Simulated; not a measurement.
# Timings for W3MoTe8: PBE, r²SCAN and more

The system is a crystal of composition W3MoTe8. A run at the r²SCAN level (12 atoms, 12×12×1 k mesh) took 7.8 min, on 4 threads of an Intel Xeon at 2.5 GHz (Skylake/Cascade Lake).

Cell: 12 atoms, space group P-6m2, edges of 3.558, 3.558 and 35.059 Å, angles of 90°, 90° and 120°, 32.03 Å³ per atom. Single points with forces and stress, computed with an electronic-structure code. Settings: no spin polarisation. Each one ran with 4 threads of an Intel Xeon at 2.5 GHz (Skylake/Cascade Lake).

| Method | Basis | k mesh | Gap (eV) | Pressure (GPa) | Largest force (eV/Å) | Wall time | Notes |
| --- | --- | --- | --- | --- | --- | --- | --- |
| PBE | PAW, 420 eV | 6×6×1 | 0.87 | 0.0 | 0.004 | 15 s |  |
| PBEsol | PAW, 420 eV | 12×12×1 | 0.88 | −2.9 | 0.399 | 4.8 min | also bands on a path, DOS and populations |
| r²SCAN | PAW, 500 eV | 12×12×1 | 0.94 | −1.0 | 0.288 | 7.8 min | also bands on a path, DOS and populations |

No ratio to PBE is drawn for r²SCAN, since the runs differ in settings.

The r²SCAN run was launched with `dft run input.yaml --threads 4 --pin off --max-ram 8192MiB --backend cpu --events-out ev --progress --plain --runs-dir out`.

Times are wall-clock times, each measured once on a shared host, where other jobs can slow it. The times of the program are those of a development build of December 2026. Gaps are read on the k mesh, which can miss the band edges. The results hold for the settings shown, and need not be converged.
